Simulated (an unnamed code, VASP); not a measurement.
# Ga12O17: results and run times by method

The system is a supercell of composition Ga12O17. A run at the HSE06 level (29 atoms, 1×1×1 shifted k mesh) needed 35 s in the unnamed code, on 8 threads of an Arm Neoverse V1.

Cell: 29 atoms, edges of 9.250, 5.877 and 6.416 Å, angles of 103.3°, 103.9° and 90°, 11.34 Å³ per atom. Single points with forces, computed with the unnamed code. Settings: no spin polarisation. Each run used 8 threads of an Arm Neoverse V1.
- LDA (plane waves to 420 eV with PAW (an earlier set); 1×1×1 shifted mesh): 3.1 s; gap 2.45 eV, largest force 0.392 eV/Å
- PBE (plane waves to 420 eV with PAW (an earlier set); 2×2×2 shifted mesh): 6.4 s; gap 2.23 eV, largest force 0.169 eV/Å
- r²SCAN (plane waves to 500 eV with PAW (an earlier set); 1×1×1 shifted mesh): 5.5 s; gap 2.96 eV, largest force 0.415 eV/Å
- HSE06 (plane waves to 420 eV with PAW (an earlier set); 1×1×1 shifted mesh): 35 s; gap 3.75 eV, largest force 0.385 eV/Å

On like hardware and at like settings, HSE06 took about 11 times as long as LDA. No ratio to LDA is drawn for r²SCAN, since the runs differ in settings. From LDA to HSE06 the gap goes from 2.45 to 3.75 eV. At one k point in this cell, the results of HSE06 may be off.

Another structure of this composition: 29 atoms, edges of 9.142, 5.810 and 6.325 Å, angles of 103.3°, 103.9° and 90°, 10.92 Å³ per atom. Single point with forces, stress and fields on a grid, run with VASP 6.6.1. Settings: plane waves to 520 eV with PAW (Ga_d, O); a 1×1×1 k mesh; no spin polarisation; HSE06 (PRECFOCK = Fast). Result: pressure −0.8 GPa, largest force 1.065 eV/Å.

The forces show that the atoms are well away from equilibrium.

The HSE06 (unnamed code) run was launched with `dft run input.yaml --threads 8 --pin off --max-ram 18841MiB --backend cpu --events-out ev --progress --plain --runs-dir out`.

Each time is the wall time of a single run on a host shared with other jobs, which makes it rough. The unnamed code was a development build of December 2026, and later builds may differ in speed. Gaps lie between the cell's highest filled and lowest empty level on the k mesh. The 1×1×1 mesh is coarse, and a denser one would cost more. The results hold for the settings shown, and need not be converged.
